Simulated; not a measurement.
# What LDA and LC-ωPBE cost for C2H8AlFSe

C2H8AlFSe (SMILES [CH3][Al-]([CH3])([F])[SeH2+]) has 13 atoms, and is taken here as neutral and with spin multiplicity 3, which need not be its ground state. A run at the LC-ωPBE/cc-pVTZ-DK level (279 basis functions) needed 41 s, on 4 threads of an Arm Neoverse V1.

Neighbour distances include: Al–Se 2.73 Å, Al–F 1.68 Å, Al–C 1.96 Å, Se–H 1.47 Å. Single point with forces, computed with an electronic-structure code. Settings: def2-TZVPP (295 functions); restricted open-shell. LDA took 52 s on 4 threads of an Arm Neoverse V1. Result: energy −2818.94021 hartree, dipole 1.93 D.

Another geometry was used too. Neighbour distances: Al–F 2.10 Å, Al–C 2.44 Å, Se–H 1.84 Å. No bond of normal length joins its 8 pieces, which come within 1.37 Å. The geometry need not be a minimum. Single point with forces, run with an electronic-structure code. Settings: cc-pVTZ-DK (279 functions); restricted open-shell. LC-ωPBE took 41 s on 4 threads of an Arm Neoverse V1. Result: energy −2852.92527 hartree, dipole 4.00 D.

The LC-ωPBE/cc-pVTZ-DK run was launched with `dft run in.yaml --threads 4 --pin off --events-out ev --progress --plain --max-ram 11315MiB`.

Times are wall-clock times, each measured once on a host shared with other jobs, which makes it rough. The times of the program are those of a development build of December 2026. Unless noted, its times include a search for a lower state from other starts. Results belong to these settings; their convergence is not shown here.
